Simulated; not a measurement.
# CBi12O at 2 levels of theory: results, times and hardware

The system is a slab of composition CBi12O. A run at the r²SCAN level (14 atoms, 3×4×1 k mesh) took 5.5 min, on 4 threads of an Arm Neoverse V2. Every run below took under ten minutes.

Cell: 14 atoms, edges of 9.492, 6.572 and 23.696 Å, angles of 90°, 90° and 86.6°. Single points with forces and fields on a grid, run with an electronic-structure code. Settings: a 3×4×1 k mesh; no spin polarisation.

| Method | Basis | Gap (eV) | Largest force (eV/Å) | Wall time | Hardware | Notes |
| --- | --- | --- | --- | --- | --- | --- |
| PBE | PAW, 420 eV | none | 1.761 | 53 s | 4 threads, Arm Neoverse V1 |  |
| r²SCAN | PAW, 500 eV | none | 2.899 | 5.5 min | 4 threads, Arm Neoverse V2 | also DOS |

No ratio is drawn from the two times, since the runs differ in hardware and settings. The forces show that the atoms are well away from equilibrium.

The r²SCAN run was launched with `dft run input.yaml --threads 4 --pin off --max-ram 11264MiB --backend cpu --events-out ev --progress --plain --runs-dir out`.

Each time is the wall time of a single run on a host shared with other jobs, which makes it rough. The times of the program are those of a development build of December 2026. The results hold for the settings shown, and need not be converged.
